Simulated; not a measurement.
# The cost of calculations on InNH4S2

InNH4S2 (SMILES [NH2][In]([SH])[SH]) has 8 atoms, and is taken here as neutral and with spin multiplicity 3, which need not be its ground state. A run at the PBE0/def2-TZVPD level (221 basis functions) finished in 21 s, on 2 threads of an AMD EPYC 9B45 (Zen 5).

Neighbour distances: In–S 2.40 Å, In–N 2.02 Å, S–H 1.35 Å, N–H 1.02 Å. Single point, computed with an electronic-structure code. Settings: def2-TZVPD (221 functions); unrestricted; core potential. PBE0 took 21 s on 2 threads of an AMD EPYC 9B45 (Zen 5). Result: energy −1043.31424 hartree.

Another geometry was used too. Neighbour distances: In–S 2.38 Å, In–N 2.01 Å, S–H 1.34 Å, N–H 1.01 Å. Single point with forces, computed with an electronic-structure code. Settings: def2-TZVPD (221 functions); unrestricted; core potential. PBE took 20 s on 4 threads of an AMD EPYC 7R43 (Zen 3). Result: energy −1043.26220 hartree, dipole 1.23 D.

The PBE0 run was launched with `dft run input.yaml --threads 2 --pin off --max-ram 5220MiB --events-out events.jsonl --progress --plain --runs-dir runs`.

Each time is the wall time of a single run on a shared host, where other jobs can slow it. The times of the program are those of a development build of December 2026. Unless noted, its times include a search for a lower state from other starts. The results hold for the settings shown, and need not be converged.
